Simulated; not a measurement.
# How long does PBE0 take for C22H20OS?

C22H20OS has 44 atoms, and is taken here with a charge of −1 and with spin multiplicity 2. A run at the PBE0-D4/def2-TZVP level (870 basis functions) finished in 15 s, on one NVIDIA H100 GPU and 2 threads of an AMD EPYC 7R13 (Zen 3).

Neighbour distances: C–S 1.80 to 1.83 Å, C–O 1.22 Å, C–C 1.37 to 1.54 Å, C–H 1.10 to 1.11 Å. Single points, run with an electronic-structure code. Settings: def2-TZVP (870 functions); unrestricted; no search from other starts; density fitting. Each one ran with one NVIDIA H100 GPU and 2 threads of an AMD EPYC 7R13 (Zen 3).
- PBE-D4 (started from an earlier run): 11 s; energy −1322.94292 hartree
- PBE0-D4: 15 s; energy −1323.03839 hartree
- r²SCANh-D4 (started from an earlier run): 14 s; energy −1323.64802 hartree

No ratio to PBE-D4 is drawn for PBE0-D4 or r²SCANh-D4, because of different settings or a start from an earlier run. The highest filled level lies above zero in at least one run, where the extra charge is then held only by the finite basis.

The PBE0-D4 run was launched with `dft run in.yaml --threads 2 --pin off --events-out ev --progress --plain --max-ram 32768MiB --backend cuda --devices 0, --max-vram 18GiB`.

Times are wall-clock times, each measured once on a shared host, where other jobs can slow it. Other jobs may have used the GPU too. The times of the program are those of a development build of December 2026. Results belong to these settings; their convergence is not shown here.
